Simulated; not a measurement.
# What PBE and r²SCAN cost for BaCNSCl

The system is a crystal of composition BaCNSCl. A run at the r²SCAN level (10 atoms, 4×6×4 k mesh) needed 29 s, on 2 threads of an Arm Neoverse V2. Every run below took under a minute.

Cell: 10 atoms, space group P2_1/m, edges of 5.884, 4.645 and 8.732 Å, angles of 90°, 99.2° and 90°, 23.56 Å³ per atom. Single points with forces, stress and bands on a path, computed with an electronic-structure code. Settings: a 4×6×4 k mesh; no spin polarisation. Each one ran with 2 threads of an Arm Neoverse V2.
- PBE (plane waves to 420 eV with PAW): 12 s; gap 4.12 eV, pressure 1.3 GPa, largest force 0.865 eV/Å
- r²SCAN (plane waves to 500 eV with PAW): 29 s; gap 4.53 eV, pressure 0.0 GPa, largest force 0.003 eV/Å

No cost ratio is given, since the runs differ in settings.

The r²SCAN run was launched with `dft run input.yaml --threads 2 --pin off --max-ram 3686MiB --backend cpu --events-out ev --progress --plain --runs-dir out`.

Each time is the wall time of a single run on a shared host, where other jobs can slow it. The program was a development build of December 2026, and later builds may differ in speed. Gaps are read on the k mesh, which can miss the band edges. Results belong to these settings; their convergence is not shown here.
